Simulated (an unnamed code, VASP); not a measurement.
# Timings for In2SbAs: PBE, HSE06 and more

The system is a crystal of composition In2SbAs. A run at the HSE06 level (4 atoms, 6×6×2 k mesh) took 60 min in VASP, with 1 MPI rank on an AMD EPYC (Zen 5).

Cell: 4 atoms, space group P3m1, edges of 4.470, 4.470 and 7.360 Å, angles of 90°, 90° and 120°, 31.84 Å³ per atom. Single points with forces and stress, run with VASP 6.6.1. Settings: a 6×6×2 k mesh; no spin polarisation.
- PBE (plane waves to 500 eV with PAW (As, In_d, Sb)): 38 s with 1 MPI rank on an AMD EPYC (Zen 5); no gap, pressure 1.7 GPa, largest force 0.069 eV/Å
- r²SCAN (plane waves to 550 eV with PAW (As, In_d, Sb)): 3.2 min with 1 MPI rank on an Intel Xeon (Emerald Rapids); no gap, pressure 0.0 GPa, largest force 0.038 eV/Å
- HSE06 (plane waves to 400 eV with PAW (As, In_d, Sb)): 60 min with 1 MPI rank on an AMD EPYC (Zen 5); no gap, pressure −0.5 GPa, largest force 0.032 eV/Å

No ratio to PBE is drawn for r²SCAN or HSE06, since the runs differ in hardware or settings. The times of r²SCAN and HSE06 include a first step with PBE, which took 36 s and 22 s.

Starting cell: 8 atoms, space group P3m1, edges of 4.532, 4.532 and 14.858 Å, angles of 90°, 90° and 120°, 33.03 Å³ per atom. Relaxation of cell and atoms, run with the unnamed code. Settings: plane waves to 500 eV with PAW; a 6×6×2 k mesh; no spin polarisation; r²SCAN. Result: relaxed volume 31.84 Å³/atom, no gap.

Each step of the HSE06 run was launched with `mpirun -np 1 vasp_std > vasp.out`.

Times are wall-clock times, each measured once on a host shared with other jobs, which makes it rough. The unnamed code was a development build of December 2026. The results hold for the settings shown, and need not be converged.
